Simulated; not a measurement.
# Timings for C6H11O: HF and r²SCAN

C6H11O (SMILES CCCCCC#[O+]) has 18 atoms, and is taken here with a charge of +1 and with spin multiplicity 1. A run at the r²SCAN-D4/def2-SVP level (153 basis functions) finished in 1.9 s, on 4 threads of an Arm Neoverse V1.

Neighbour distances: C–O 1.12 Å, C–C 1.38 to 1.57 Å, C–H 1.09 to 1.10 Å. Single points, run with an electronic-structure code. Hardware for each run: 4 threads of an Arm Neoverse V1.
- r²SCAN-D4 (def2-SVP, 153 functions; no search from other starts): 1.9 s; energy −309.77297 hartree
- HF (STO-3G, 46 functions): 0.18 s; energy −304.46305 hartree

No cost ratio is given, since the runs differ in settings.

The r²SCAN-D4/def2-SVP run was launched with `dft run input.yaml --threads 4 --pin off --max-ram 7830MiB --events-out events.jsonl --progress --plain --runs-dir runs`.

Each time is the wall time of a single run on a shared host, where other jobs can slow it. The times of the program are those of a development build of December 2026. Unless noted, its times include a search for a lower state from other starts. Results belong to these settings; their convergence is not shown here.
